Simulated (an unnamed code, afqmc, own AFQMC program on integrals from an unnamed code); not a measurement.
CrOF: results and run times by method

CrOF has 3 atoms, and is taken here as neutral and with spin multiplicity 2.

Neighbour distances: Cr–F 1.78 Å, Cr–O 1.57 Å. The geometry need not be a minimum. Single points, run with the unnamed code. Settings: def2-SVP (59 functions); unrestricted. Each run used 1 thread of an AMD EPYC 7R13 (Zen 3).

Method   Energy (hartree)  Wall time  Notes
PBE      −1218.87970       13 s
r²SCAN   −1219.16544       41 s
B3LYP    −1219.27025       9.0 s
PBE0     −1218.85294       9.5 s
ωB97M-V  −1219.12233       32 s
B2PLYP   −1218.83723       37 s       11 frozen orbitals

No ratio to PBE is drawn for the higher levels, because of searches for a lower state. ⟨S²⟩ of the unrestricted determinant reaches 1.66, against 0.75 for a pure spin state.

Neighbour distances: Cr–F 1.78 Å, Cr–O 1.57 Å. The geometry need not be a minimum. Single point, computed with afqmc (an in-house AFQMC program). Settings: def2-SVP (59 functions); restricted open-shell; 19 correlated electrons; integrals made beforehand. AFQMC/CISD (phaseless, with the CISD trial state; statistical error 0.55 millihartree) result: energy −1217.79551 hartree.

The AFQMC/CISD run was launched with:
    afqmc ham --method phaseless --trial cisd --walkers 4000 --populations 20 --least-time 60 --time-step 0.005 --steps-per-block 50 --equilibration-blocks 40 --max-blocks 4000 --target-error 0.00026 --factor-cut 1e-05 --start spin_pure --seed 1096 --release-times 0.24,0.6,1.2,1.8,2.6 --release-step 0.04 --release-every 4 --taylor-order 6

Times are wall-clock times, each measured once on a host shared with other jobs, which makes it rough. The times of the unnamed code are those of a development build of December 2026. Unless noted, its times include a search for a lower state from other starts. The results hold for the settings shown, and need not be converged.
